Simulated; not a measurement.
# How long does HSE06 take for C10H11F9N2O6S3?

C10H11F9N2O6S3 has 41 atoms, and is taken here with a charge of −1 and with spin multiplicity 2. A run at the HSE06-D4/def2-SVP level (487 basis functions) needed 14 s, on one NVIDIA H100 GPU and 2 threads of an AMD EPYC 7R13 (Zen 3), building on an earlier run. Every run below took under five minutes.

Neighbour distances include: S–O 1.46 to 1.48 Å, C–S 1.70 to 1.90 Å, C–F 1.32 to 1.35 Å, C–N 1.34 to 1.47 Å. No bond of normal length joins C6H11N2 and C4F9O6S3, which come within 2.17 Å. Single points, run with an electronic-structure code. Settings: def2-SVP (487 functions); unrestricted; no search from other starts; density fitting. Hardware for each run: one NVIDIA H100 GPU and 2 threads of an AMD EPYC 7R13 (Zen 3).

| Method | Energy (hartree) | Wall time | Notes |
| --- | --- | --- | --- |
| PBE-D4 | −3037.37251 | 8.0 s | started from an earlier run |
| HSE06-D4 | −3037.33423 | 14 s | started from an earlier run |
| PBE0-D4 | −3037.43694 | 13 s |  |

No ratio to PBE-D4 is drawn for HSE06-D4 or PBE0-D4, because of different settings or a start from an earlier run. The highest filled level lies above zero in at least one run, where the extra charge is then held only by the finite basis.

The starting geometry is the same as above. Geometry optimisation, computed with an electronic-structure code. Settings: def2-SVP (487 functions); unrestricted; no search from other starts; density fitting. r²SCAN-D4 took 3.3 min on one NVIDIA H100 GPU and 2 threads of an AMD EPYC 7R13 (Zen 3). Result: energy −3038.80797 hartree.

The highest filled level lies above zero in at least one run, where the extra charge is then held only by the finite basis.

The HSE06-D4 run was launched with `dft run in.yaml --threads 2 --pin off --events-out ev --progress --plain --max-ram 32768MiB --backend cuda --devices 0, --max-vram 18GiB`.

Each time is the wall time of a single run on a host shared with other jobs, which makes it rough. Other jobs may have used the GPU too. The times of the program are those of a development build of December 2026. The results hold for the settings shown, and need not be converged.
